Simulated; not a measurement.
Be7: results and run times by method

Be7 has 7 atoms, and is taken here with a charge of −1 and with spin multiplicity 2. A run at the CCSD(T)/def2-TZVPD level (154 basis functions) finished in 3.2 min, on 4 threads of an Arm Neoverse V1, building on an earlier run. Every run below took under five minutes.

Neighbour distances: Be–Be 1.91 to 2.35 Å. Single points, computed with an electronic-structure code. Settings: def2-TZVPD (154 functions); unrestricted; no search from other starts; started from an earlier run. Hardware for each run: 4 threads of an Arm Neoverse V1.

Method   Energy (hartree)  Correlation energy (hartree)  Wall time  Notes
PBE      −102.88263        –                             8.5 s
r²SCAN   −103.02529        –                             16 s
PBE0     −102.90601        –                             9.5 s
CCSD(T)  −102.84996        −0.62919                      3.2 min    no frozen orbitals

No ratio to PBE is drawn for r²SCAN, PBE0 or CCSD(T), because of different settings or a start from an earlier run. The highest filled level lies above zero in at least one run, where the extra charge is then held only by the finite basis. ⟨S²⟩ of the unrestricted determinant reaches 2.37, against 0.75 for a pure spin state. The T1 diagnostic reaches 0.088, so coupled cluster is less dependable here than usual.

The CCSD(T) run was launched with:
    dft run in.yaml --threads 4 --pin off --events-out ev --progress --plain --max-ram 3916MiB

Times are wall-clock times, each measured once on a shared host, where other jobs can slow it. The times of the program are those of a development build of December 2026. The results hold for the settings shown, and need not be converged.
